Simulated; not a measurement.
# The cost of calculations on BGeH3Cl

BGeH3Cl has 6 atoms, and is taken here as neutral and with spin multiplicity 2. A run at the CCSD(T)/def2-SVP level (79 basis functions) took 18 s, on 1 thread of an Arm Neoverse V1. Every run below took under a minute.

Neighbour distances: B–Ge 2.07 Å, B–Cl 1.73 Å, Ge–H 1.54 to 1.55 Å. Single points, run with an electronic-structure code. Settings: def2-SVP (79 functions); unrestricted. Each run used 1 thread of an Arm Neoverse V1.

| Method | Energy (hartree) | Correlation energy (hartree) | Wall time | Notes |
| --- | --- | --- | --- | --- |
| PBE | −2562.82202 | – | 3.9 s |  |
| HF | −2560.83096 | – | 3.0 s |  |
| B3LYP | −2563.43989 | – | 4.8 s |  |
| ωB97M-V | −2563.21205 | – | 23 s |  |
| MP2 | −2561.25918 | −0.42822 | 2.4 s | 15 frozen orbitals |
| CCSD(T) | −2561.30487 | −0.47391 | 18 s | 15 frozen orbitals |

No ratio to PBE is drawn for the higher levels, because of different settings or searches for a lower state. MP2 gives 90 % of the correlation energy of CCSD(T).

The CCSD(T) run was launched with `dft run input.yaml --threads 1 --pin off --max-ram 3480MiB --events-out events.jsonl --progress --plain --runs-dir runs`.

Each time is the wall time of a single run on a shared host, where other jobs can slow it. The times of the program are those of a development build of December 2026. Unless noted, its times include a search for a lower state from other starts. The results hold for the settings shown, and need not be converged.
